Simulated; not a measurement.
# How long does HSE06 take for LiLa35O53?

The system is a supercell of composition LiLa35O53. A run at the HSE06 level (89 atoms, 1×1×1 k mesh) needed 8.7 min, on 8 threads of an Intel Xeon at 2.7 GHz, building on an earlier run. Every run below took under ten minutes.

Cell: 89 atoms, edges of 11.822, 11.822 and 12.376 Å, angles of 90°, 90° and 120°, 16.83 Å³ per atom. Single points with forces, computed with an electronic-structure code. Settings: no spin polarisation. Each run used 8 threads of an Intel Xeon at 2.7 GHz.

| Method | Basis | k mesh | Gap (eV) | Largest force (eV/Å) | Wall time | Notes |
| --- | --- | --- | --- | --- | --- | --- |
| PBE | PAW (an earlier set), 420 eV | 2×2×2 shifted | 3.68 | 0.035 | 2.3 min | started from an earlier run; also populations and analysis of states |
| r²SCAN | PAW (an earlier set), 500 eV | 1×1×1 | 3.99 | 0.064 | 38 s |  |
| HSE06 | PAW (an earlier set), 420 eV | 1×1×1 | 5.03 | 0.193 | 8.7 min | started from an earlier run; also populations and analysis of states |

No ratio to PBE is drawn for r²SCAN or HSE06, since the runs differ in settings.

The HSE06 run was launched with `dft run input.yaml --threads 8 --pin off --max-ram 19783MiB --backend cpu --events-out ev --progress --plain --runs-dir out`.

Times are wall-clock times, each measured once on a shared host, where other jobs can slow it. The program was a development build of December 2026, and later builds may differ in speed. Gaps lie between the cell's highest filled and lowest empty level on the k mesh. The results hold for the settings shown, and need not be converged.
